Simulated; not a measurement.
# What PBE and r²SCAN cost for B2P3

The system is a crystal of composition B2P3. A run at the r²SCAN level (10 atoms, 12×12×4 k mesh) took 34 s, on 1 thread of an Intel Xeon Platinum 8488C (Sapphire Rapids).

Cell: 10 atoms, space group P3m1, edges of 3.260, 3.260 and 13.665 Å, angles of 90°, 90° and 120°, 12.58 Å³ per atom. Single points with forces and stress, computed with an electronic-structure code. Settings: no spin polarisation. Each run used 1 thread of an Intel Xeon Platinum 8488C (Sapphire Rapids).
- PBE (plane waves to 420 eV with PAW; 6×6×2 mesh): 3.2 s; no gap, pressure 0.2 GPa, largest force 0.101 eV/Å
- r²SCAN (plane waves to 500 eV with PAW; 12×12×4 mesh): 34 s; no gap, pressure −1.2 GPa, largest force 0.332 eV/Å

No cost ratio is given, since the runs differ in settings.

The r²SCAN run was launched with `dft run input.yaml --threads 1 --pin off --max-ram 2560MiB --backend cpu --events-out ev --progress --plain --runs-dir out`.

Each time is the wall time of a single run on a host shared with other jobs, which makes it rough. The times of the program are those of a development build of December 2026. The results hold for the settings shown, and need not be converged.
